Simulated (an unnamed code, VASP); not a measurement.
# AgIn: results and run times by method

The system is a crystal of composition AgIn. A relaxation of cell and atoms at the B3LYP level (2 atoms, 4×4×4 k mesh) took 49 s in the unnamed code, on one NVIDIA H100 GPU and 2 threads of an AMD EPYC 7R13 (Zen 3).

Starting cell: 2 atoms, space group Pm-3m, edges of 3.465 Å, angles of 90°, 20.80 Å³ per atom. Relaxations of cell and atoms, computed with the unnamed code. Settings: no spin polarisation.

| Method | Basis | k mesh | Relaxed volume (Å³/atom) | Gap (eV) | Wall time | Hardware | Notes |
| --- | --- | --- | --- | --- | --- | --- | --- |
| PBE | PAW, 420 eV | 8×8×8 | 21.58 | none | 10 s | 2 threads, Intel Xeon at 2.5 GHz (Skylake/Cascade Lake) |  |
| r²SCAN | PAW, 500 eV | 12×12×12 | 20.74 | none | 68 s | 1 thread, Arm Neoverse N1 | also fields on a grid |
| HF | PAW, 420 eV | 4×4×4 | 24.12 | none | 50 s | 1 × NVIDIA H100 + 2 threads, AMD EPYC 7R13 (Zen 3) | also fields on a grid |
| B3LYP | PAW, 420 eV | 4×4×4 | 22.02 | none | 49 s | 1 × NVIDIA H100 + 2 threads, AMD EPYC 7R13 (Zen 3) |  |
| HSE06 | PAW, 420 eV | 4×4×4 | 20.69 | none | 33 s | 1 × NVIDIA H100 + 2 threads, AMD EPYC 7R13 (Zen 3) |  |
| PBE0 | PAW, 420 eV | 4×4×4 | 20.63 | none | 27 s | 1 × NVIDIA H100 + 2 threads, AMD EPYC 7R13 (Zen 3) |  |

No ratio to PBE is drawn for the higher levels, since the runs differ in hardware and settings. A busy host probably lengthened the run of HF.

The cell is the same as at the start above. Single points, computed with VASP 6.6.1. Settings: no spin polarisation.

| Method | Basis | k mesh | Gap (eV) | Pressure (GPa) | Notes |
| --- | --- | --- | --- | --- | --- |
| PBEsol | PAW (Ag, In_d), 520 eV | 9×9×9 | none | −2.3 |  |
| r²SCAN | PAW (Ag, In_d), 520 eV | 9×9×9 | none | −0.1 |  |
| HF | PAW (Ag, In_d), 400 eV | 4×4×4 | none | 8.4 |  |
| HSE06 | PAW (Ag, In_d), 400 eV | 6×6×6 | none | 0.4 | also fields on a grid |

Each step of the HSE06 (VASP) run was launched with `mpirun -np 1 vasp_std > vasp.out`.

Times are wall-clock times, each measured once on a shared host, where other jobs can slow it. Other jobs may have used the GPU too. The times of the unnamed code are those of a development build of December 2026. The 4×4×4 mesh is coarse, and a denser one would cost more. The results hold for the settings shown, and need not be converged.
